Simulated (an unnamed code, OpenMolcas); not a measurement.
What PBE and CCSD(T) cost for CH6BSb

CH6BSb (SMILES C[BH][SbH2]) has 9 atoms, and is taken here as neutral and with spin multiplicity 3, which need not be its ground state. A run at the CCSD(T)/def2-SVPD level (120 basis functions) needed 6.2 min in the unnamed code, on 1 thread of an Arm Neoverse V2.

Neighbour distances include: B–Sb 2.23 Å, B–C 1.55 Å, Sb–H 1.70 Å, C–H 1.09 to 1.10 Å. Single points, run with the unnamed code. Settings: def2-SVPD (120 functions); unrestricted; core potential. Each one ran with 1 thread of an Arm Neoverse V2.

Method   Energy (hartree)  Correlation energy (hartree)  Wall time  Notes
PBE      −306.50277        –                             21 s
revPBE   −306.64699        –                             21 s
r²SCAN   −306.66465        –                             39 s
HF       −305.10655        –                             13 s
MP2      −305.46765        −0.36110                      11 s       6 frozen orbitals
CCSD(T)  −305.53474        −0.42819                      6.2 min    6 frozen orbitals

No ratio to PBE is drawn for r²SCAN, MP2 or CCSD(T), because of different settings or searches for a lower state. MP2 gives 84 % of the correlation energy of CCSD(T).

Neighbour distances include: B–Sb 2.23 Å, B–C 1.55 Å, Sb–H 1.70 Å, C–H 1.09 to 1.10 Å. Single points, computed with the unnamed code. Settings: unrestricted. Each one ran with 2 threads of an Arm Neoverse V1.

Method            Basis                         Energy (hartree)  Correlation energy (hartree)  Dipole (D)  Wall time  Notes
BHLYP-D3(BJ)-ATM  def2-mTZVP (92 functions)     −306.58950        –                             2.88        11 s       scalar-relativistic; core potential; also forces
RPA@HF            x2c-TZVPPall (206 functions)  −6544.98198       −0.93957                      –           20 s       no frozen orbitals

No cost ratio is given, since the runs differ in settings.

Neighbour distances include: B–Sb 2.23 Å, B–C 1.55 Å, Sb–H 1.70 Å, C–H 1.09 to 1.10 Å. Single points, computed with OpenMolcas 26.06. Settings: def2-SVPD (120 functions); unrestricted; core potential. Hardware for each run: 1 thread of an Intel Xeon Platinum 8259CL (Cascade Lake).

Method  Energy (hartree)  Dipole (D)
PBE     −306.50277        2.16
r²SCAN  −306.66466        2.39
HF      −305.10655        3.29
PBE0    −306.53166        2.55

The CCSD(T)/def2-SVPD run was launched with:
    dft run run.yaml --threads 1 --pin off --max-ram 3480MiB --events-out events.jsonl --progress --plain --runs-dir runs

Times are wall-clock times, each measured once on a shared host, where other jobs can slow it. The times of the unnamed code are those of a development build of December 2026. Unless noted, its times include a search for a lower state from other starts. The results hold for the settings shown, and need not be converged.
